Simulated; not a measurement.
# C3H6Te: results and run times by method

C3H6Te (SMILES CC1C[Te]1) has 10 atoms, and is taken here as neutral and with spin multiplicity 1. A run at the CCSD(T)/def2-SVP level (98 basis functions) took 6.0 s, on 2 threads of an Intel Xeon Platinum 8375C (Ice Lake).

Neighbour distances: C–Te 2.20 to 2.22 Å, C–C 1.46 to 1.50 Å, C–H 1.09 to 1.10 Å. Single points, computed with an electronic-structure code. Settings: core potential. Hardware for each run: 2 threads of an Intel Xeon Platinum 8375C (Ice Lake).

| Method | Basis | Energy (hartree) | Correlation energy (hartree) | HOMO–LUMO gap (eV) | Dipole (D) | Wall time | Notes |
| --- | --- | --- | --- | --- | --- | --- | --- |
| PBE0 | def2-TZVPD (224 functions) | −385.84186 | – | 4.75 | 2.21 | 5.1 s | also forces |
| MP2 | def2-TZVPP (227 functions) | −385.10206 | −0.98826 | – | – | 4.5 s | 7 frozen orbitals |
| CCSD(T) | def2-SVP (98 functions) | −384.58157 | −0.61008 | – | – | 6.0 s | 7 frozen orbitals |

No ratio to PBE0/def2-TZVPD is drawn for MP2/def2-TZVPP or CCSD(T)/def2-SVP, since the runs differ in settings.

Another geometry was used too. Neighbour distances: C–Te 2.17 to 2.19 Å, C–C 1.45 to 1.49 Å, C–H 1.08 to 1.09 Å. Single point, run with an electronic-structure code. Settings: def2-SVP (98 functions); no search from other starts; core potential. r²SCAN-D4 took 2.3 s on 2 threads of an Intel Xeon Platinum 8375C (Ice Lake). Result: energy −385.86349 hartree.

The CCSD(T)/def2-SVP run was launched with `dft run input.yaml --threads 2 --pin off --max-ram 4350MiB --events-out events.jsonl --progress --plain --runs-dir runs`.

Each time is the wall time of a single run on a host shared with other jobs, which makes it rough. The times of the program are those of a development build of December 2026. Unless noted, its times include a search for a lower state from other starts. The results hold for the settings shown, and need not be converged.
